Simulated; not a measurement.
# Timings for GeN: PBE and r²SCAN

The system is a crystal of composition GeN. A run at the r²SCAN level (8 atoms, 8×6×12 k mesh) took 96 s, on 1 thread of an AMD EPYC 7R43 (Zen 3). Every run below took under five minutes.

Cell: 8 atoms, space group Pnnm, edges of 5.054, 7.795 and 3.098 Å, angles of 90°, 15.25 Å³ per atom. Single points, run with an electronic-structure code. Settings: an 8×6×12 k mesh; no spin polarisation. Hardware for each run: 1 thread of an AMD EPYC 7R43 (Zen 3).
- PBE (plane waves to 420 eV with PAW; started from an earlier run; also bands on a path): 59 s; gap 0.54 eV
- r²SCAN (plane waves to 500 eV with PAW; also forces and stress): 96 s; gap 0.86 eV, pressure −5.1 GPa, largest force 0.171 eV/Å

No cost ratio is given, since the runs differ in settings.

The r²SCAN run was launched with `dft run input.yaml --threads 1 --pin off --max-ram 2560MiB --backend cpu --events-out ev --progress --plain --runs-dir out`.

Times are wall-clock times, each measured once on a host shared with other jobs, which makes it rough. The program was a development build of December 2026, and later builds may differ in speed. Gaps are read on the k mesh, which can miss the band edges. The results hold for the settings shown, and need not be converged.
